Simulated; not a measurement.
BP2H6F at 2 levels of theory: results, times and hardware

BP2H6F (SMILES F[BH2-][PH2+]P) has 10 atoms, and is taken here as neutral and with spin multiplicity 3, which need not be its ground state. A run at the PBE0/def2-TZVPD level (217 basis functions) finished in 65 s, on 1 thread of an AMD EPYC (Zen 3).

Neighbour distances include: P–P 2.25 Å, B–P 2.13 Å, B–F 1.38 Å, P–H 1.43 to 1.44 Å. Single point, computed with an electronic-structure code. Settings: def2-TZVPD (217 functions); unrestricted. PBE0 took 65 s on 1 thread of an AMD EPYC (Zen 3). Result: energy −810.54547 hartree.

Another geometry was used too. Neighbour distances include: P–P 2.15 Å, B–P 2.09 Å, B–F 1.36 Å, P–H 1.39 to 1.40 Å. Single point, run with an electronic-structure code. Settings: def2-SVP (94 functions); unrestricted; no search from other starts. r²SCAN-D4 took 11 s on 1 thread of an AMD EPYC (Zen 3). Result: energy −810.41683 hartree.

The PBE0/def2-TZVPD run was launched with:
    dft run input.yaml --threads 1 --pin off --max-ram 2610MiB --events-out events.jsonl --progress --plain --runs-dir runs

Times are wall-clock times, each measured once on a shared host, where other jobs can slow it. The program was a development build of December 2026, and later builds may differ in speed. Unless noted, its times include a search for a lower state from other starts. Results belong to these settings; their convergence is not shown here.
